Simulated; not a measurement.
# How long does MP2 take for CH4FO2Si?

CH4FO2Si (SMILES CO[Si](O)F) has 9 atoms, and is taken here as neutral and with spin multiplicity 2. A run at the MP2/def2-TZVPP level (222 basis functions) needed 4.8 s, on 2 threads of an Arm Neoverse V2. Every run below took under a minute.

Neighbour distances include: Si–F 1.63 Å, Si–O 1.66 Å, C–O 1.41 Å, O–H 0.97 Å. Single points, computed with an electronic-structure code. Settings: unrestricted. Each run used 2 threads of an Arm Neoverse V2.
- PBE0 (def2-TZVPD, 236 functions; also forces): 8.7 s; energy −580.11182 hartree, dipole 2.51 D
- MP2 (def2-TZVPP, 222 functions; 9 frozen orbitals): 4.8 s; energy −579.54774 hartree, correlation energy −0.99415 hartree
- CCSD(T) (def2-SVP, 94 functions; 9 frozen orbitals): 19 s; energy −578.88771 hartree, correlation energy −0.81800 hartree

No ratio to PBE0/def2-TZVPD is drawn for MP2/def2-TZVPP or CCSD(T)/def2-SVP, since the runs differ in settings.

Another geometry was used too. Neighbour distances include: Si–F 1.60 Å, Si–O 1.63 Å, C–O 1.41 Å, O–H 0.96 Å. Single points with forces, computed with an electronic-structure code. Settings: def2-SVP (94 functions); unrestricted. Hardware for each run: 1 thread of an Arm Neoverse V1.
- PBE: 16 s; energy −579.59956 hartree, dipole 2.44 D
- HF: 7.2 s; energy −578.07128 hartree, dipole 3.07 D

No ratio is drawn from the two times, since the runs differ in settings.

The MP2/def2-TZVPP run was launched with `dft run input.yaml --threads 2 --pin off --max-ram 4350MiB --events-out events.jsonl --progress --plain --runs-dir runs`.

Times are wall-clock times, each measured once on a shared host, where other jobs can slow it. The times of the program are those of a development build of December 2026. Unless noted, its times include a search for a lower state from other starts. The results hold for the settings shown, and need not be converged.
